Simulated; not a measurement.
# Timings for TiCo2In: PBE and r²SCAN

The system is a crystal of composition TiCo2In. A relaxation of cell and atoms at the r²SCAN level (4 atoms, 14×14×14 k mesh) needed 8.3 min, on 1 thread of an Arm Neoverse N1.

Starting cell: 4 atoms, space group Fm-3m, edges of 4.284 Å, angles of 60°, 13.89 Å³ per atom. Relaxations of cell and atoms, run with an electronic-structure code. Further output: populations. Settings: a 14×14×14 k mesh; spin-polarised.

| Method | Basis | Relaxed volume (Å³/atom) | Gap (eV) | Net moment (μB) | Wall time | Hardware |
| --- | --- | --- | --- | --- | --- | --- |
| PBE | PAW, 420 eV | 14.04 | none | 1.04 | 2.3 min | 1 thread, Arm Neoverse V1 |
| r²SCAN | PAW, 500 eV | 13.84 | none | 1.17 | 8.3 min | 1 thread, Arm Neoverse N1 |

No cost ratio is given, since the runs differ in hardware and settings.

The r²SCAN run was launched with `dft run input.yaml --threads 1 --pin off --max-ram 2560MiB --backend cpu --events-out ev --progress --plain --runs-dir out`.

Each time is the wall time of a single run on a host shared with other jobs, which makes it rough. The times of the program are those of a development build of December 2026. With spin, its times can include a search for a lower state. Some runs may not have reached the lowest state. The results hold for the settings shown, and need not be converged.
